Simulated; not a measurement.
# The cost of calculations on C2H7FOSi

C2H7FOSi (SMILES C[SiH2]OCF) has 12 atoms, and is taken here as neutral and with spin multiplicity 3, which need not be its ground state. A run at the r²SCAN50/def2-mTZVP level (124 basis functions) finished in 17 s, on 4 threads of an Intel Xeon Platinum 8175M (Skylake).

Neighbour distances include: Si–O 1.67 Å, Si–C 1.86 Å, C–F 1.38 Å, C–O 1.37 Å. Single point with forces, run with an electronic-structure code. Settings: def2-mTZVP (124 functions); unrestricted. r²SCAN50 took 17 s on 4 threads of an Intel Xeon Platinum 8175M (Skylake). Result: energy −544.60136 hartree, dipole 2.36 D.

Another geometry was used too. Neighbour distances include: Si–O 1.89 Å, Si–C 1.78 Å, C–F 1.45 Å, C–O 1.18 Å. The geometry need not be a minimum. Single point with forces, run with an electronic-structure code. Settings: 6-31G (63 functions); unrestricted; density fitting. SVWN5 took 1.4 s on 4 threads of an Intel Xeon Platinum 8175M (Skylake). Result: energy −541.48908 hartree, dipole 3.32 D.

The r²SCAN50/def2-mTZVP run was launched with `dft run in.yaml --threads 4 --pin off --events-out ev --progress --plain --max-ram 10444MiB`.

Times are wall-clock times, each measured once on a shared host, where other jobs can slow it. The program was a development build of December 2026, and later builds may differ in speed. Unless noted, its times include a search for a lower state from other starts. The results hold for the settings shown, and need not be converged.
